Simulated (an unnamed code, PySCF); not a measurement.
# The cost of calculations on C4H12NP

C4H12NP (SMILES CN=P(C)(C)C) has 18 atoms, and is taken here as neutral and with spin multiplicity 1. A run at the CCSD(T)/def2-SVP level (148 basis functions) needed 33 s in the unnamed code, on 4 threads of an Arm Neoverse V1.

Neighbour distances: P–N 1.56 Å, C–P 1.81 to 1.84 Å, C–N 1.43 Å, C–H 1.10 to 1.11 Å. Single points, run with the unnamed code. Each run used 4 threads of an Arm Neoverse V1.

| Method | Basis | Energy (hartree) | Correlation energy (hartree) | Wall time | Notes |
| --- | --- | --- | --- | --- | --- |
| MP2 | def2-TZVPP (365 functions) | −554.81489 | −1.08454 | 11 s | 10 frozen orbitals |
| CCSD(T) | def2-SVP (148 functions) | −554.33635 | −0.98141 | 33 s | 10 frozen orbitals |

No ratio is drawn from the two times, since the runs differ in settings.

Another geometry was used too. Neighbour distances: P–N 1.67 Å, C–P 1.79 to 1.80 Å, C–N 1.42 Å, C–H 1.10 to 1.11 Å. Single points, computed with PySCF 2.14.0 (with in-house routines). Settings: density fitting. Each run used 1 thread of an Arm Neoverse V2.

| Method | Basis | Energy (hartree) | HOMO–LUMO gap (eV) | Dipole (D) |
| --- | --- | --- | --- | --- |
| LDA | pcseg-2 (352 functions) | −552.60892 | 2.91 | 4.37 |
| ωB97X-D3(BJ) | ma-def2-TZVP (288 functions) | −555.96404 | 7.84 | 4.81 |

Another geometry was used too. Neighbour distances: P–N 1.56 Å, C–P 1.82 to 1.86 Å, C–N 1.45 Å, C–H 1.09 Å. Single point, computed with the unnamed code. Settings: def2-SVP (148 functions); no search from other starts. r²SCAN-D4 took 2.3 s on 4 threads of an Arm Neoverse V1. Result: energy −555.31149 hartree.

The CCSD(T)/def2-SVP run was launched with `dft run input.yaml --threads 4 --pin off --max-ram 7830MiB --events-out events.jsonl --progress --plain --runs-dir runs`.

Times are wall-clock times, each measured once on a host shared with other jobs, which makes it rough. The times of the unnamed code are those of a development build of December 2026. Unless noted, its times include a search for a lower state from other starts. Results belong to these settings; their convergence is not shown here.
